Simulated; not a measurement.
# What revPBE0 and r²SCAN0 cost for InSiN2H7

InSiN2H7 has 11 atoms, and is taken here with a charge of +1 and with spin multiplicity 2. A run at the r²SCAN0-D3(BJ)-ATM/ANO-RCC-VTZP level (260 basis functions) needed 46 s, on 2 threads of an Arm Neoverse V2. Every run below took under a minute.

Neighbour distances include: In–Si 2.98 Å, In–N 2.12 to 2.39 Å, Si–N 1.67 to 1.80 Å, In–H 1.72 Å. Single point with forces, run with an electronic-structure code. Settings: def2-SVPD (152 functions); unrestricted; core potential. revPBE0 took 9.0 s on 2 threads of an Arm Neoverse V2. Result: energy −592.83584 hartree.

Another geometry was used too. Neighbour distances include: In–Si 2.96 Å, In–N 2.07 to 2.36 Å, Si–N 1.72 to 1.83 Å, In–H 1.72 to 1.77 Å. The geometry need not be a minimum. Single point, computed with an electronic-structure code. Settings: ANO-RCC-VTZP (260 functions); unrestricted. r²SCAN0-D3(BJ)-ATM took 46 s on 2 threads of an Arm Neoverse V2. Result: energy −6284.46776 hartree.

The r²SCAN0-D3(BJ)-ATM/ANO-RCC-VTZP run was launched with `dft run in.yaml --threads 2 --pin off --events-out ev --progress --plain --max-ram 4352MiB`.

Times are wall-clock times, each measured once on a shared host, where other jobs can slow it. The program was a development build of December 2026, and later builds may differ in speed. Unless noted, its times include a search for a lower state from other starts. Results belong to these settings; their convergence is not shown here.
